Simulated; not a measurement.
CH8AlBOSi at 2 levels of theory: results, times and hardware

CH8AlBOSi (SMILES C[SiH2]B[O][AlH2]) has 13 atoms, and is taken here as neutral and with spin multiplicity 1. A run at the r²SCAN-D4/def2-SVP level (118 basis functions) took 2.9 s, on 2 threads of an Intel Xeon at 2.7 GHz.

Neighbour distances include: Al–O 1.66 Å, Si–C 1.91 Å, B–Si 1.98 Å, B–O 1.34 Å. Single points, computed with an electronic-structure code. Hardware for each run: 2 threads of an Intel Xeon at 2.7 GHz.

Method     Basis                     Energy (hartree)  Wall time  Notes
r²SCAN-D4  def2-SVP (118 functions)  −674.56005        2.9 s      no search from other starts
HF         STO-3G (41 functions)     −664.99890        0.35 s

No cost ratio is given, since the runs differ in settings.

The r²SCAN-D4/def2-SVP run was launched with:
    dft run input.yaml --threads 2 --pin off --max-ram 4350MiB --events-out events.jsonl --progress --plain --runs-dir runs

Times are wall-clock times, each measured once on a shared host, where other jobs can slow it. The program was a development build of December 2026, and later builds may differ in speed. Unless noted, its times include a search for a lower state from other starts. Results belong to these settings; their convergence is not shown here.
